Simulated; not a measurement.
# The cost of calculations on C2H4SSi

C2H4SSi has 8 atoms, and is taken here as neutral and with spin multiplicity 1. A run at the CCSD(T)/def2-TZVPP level (202 basis functions) finished in 80 s, on 2 threads of an Arm Neoverse V2. Every run below took under five minutes.

Neighbour distances: C–S 1.53 to 1.56 Å, Si–C 1.83 Å, Si–H 1.48 to 1.49 Å, C–H 1.09 Å. Single points, computed with an electronic-structure code. Settings: def2-TZVPP (202 functions). Hardware for each run: 2 threads of an Arm Neoverse V2.
- PBE-D4: 1.9 s; energy −765.72083 hartree
- r²SCAN-D4: 3.7 s; energy −766.03525 hartree
- B3LYP-D4: 2.5 s; energy −766.17821 hartree
- PBE0-D4: 2.6 s; energy −765.76793 hartree, HOMO–LUMO gap 3.71 eV
- ωB97M-V: 11 s; energy −766.02899 hartree
- CCSD(T) (12 frozen orbitals): 80 s; energy −765.03516 hartree, correlation energy −0.72438 hartree

On like hardware and at like settings, r²SCAN-D4 took about 2.0 times as long as PBE-D4, ωB97M-V about 5.5 times and CCSD(T) about 42 times. The T1 diagnostic reaches 0.047, so coupled cluster is less dependable here than usual.

The CCSD(T) run was launched with `dft run in.yaml --threads 2 --pin off --events-out ev --progress --plain --max-ram 4352MiB`.

Times are wall-clock times, each measured once on a host shared with other jobs, which makes it rough. The program was a development build of December 2026, and later builds may differ in speed. Unless noted, its times include a search for a lower state from other starts. Results belong to these settings; their convergence is not shown here.
